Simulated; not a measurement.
# What PBE and HSE06 cost for TaAl14O24

The system is a supercell of composition TaAl14O24 with a charge of −1 per cell. A run at the HSE06 level (39 atoms, 1×1×1 shifted k mesh) took 34 s, on 8 threads of an AMD EPYC 7R43 (Zen 3). Every run below took under a minute.

Cell: 39 atoms, edges of 5.181, 10.361 and 10.361 Å, angles of 55.3°, 8.98 Å³ per atom. Single points with forces, run with an electronic-structure code. Settings: no spin polarisation. Each one ran with 8 threads of an AMD EPYC 7R43 (Zen 3).
- PBE (plane waves to 420 eV with PAW (an earlier set); 2×2×2 shifted mesh): 6.9 s; gap 3.77 eV, largest force 0.047 eV/Å
- r²SCAN (plane waves to 500 eV with PAW (an earlier set); 1×1×1 shifted mesh): 3.2 s; gap 4.24 eV, largest force 0.298 eV/Å
- HSE06 (plane waves to 420 eV with PAW (an earlier set); 1×1×1 shifted mesh): 34 s; gap 5.51 eV, largest force 0.464 eV/Å

No ratio to PBE is drawn for r²SCAN or HSE06, since the runs differ in settings.

The HSE06 run was launched with `dft run input.yaml --threads 8 --pin off --max-ram 18841MiB --backend cpu --events-out ev --progress --plain --runs-dir out`.

Times are wall-clock times, each measured once on a host shared with other jobs, which makes it rough. The times of the program are those of a development build of December 2026. Gaps lie between the cell's highest filled and lowest empty level on the k mesh. The 1×1×1 and 2×2×2 meshes are coarse, and a denser one would cost more. The results hold for the settings shown, and need not be converged.
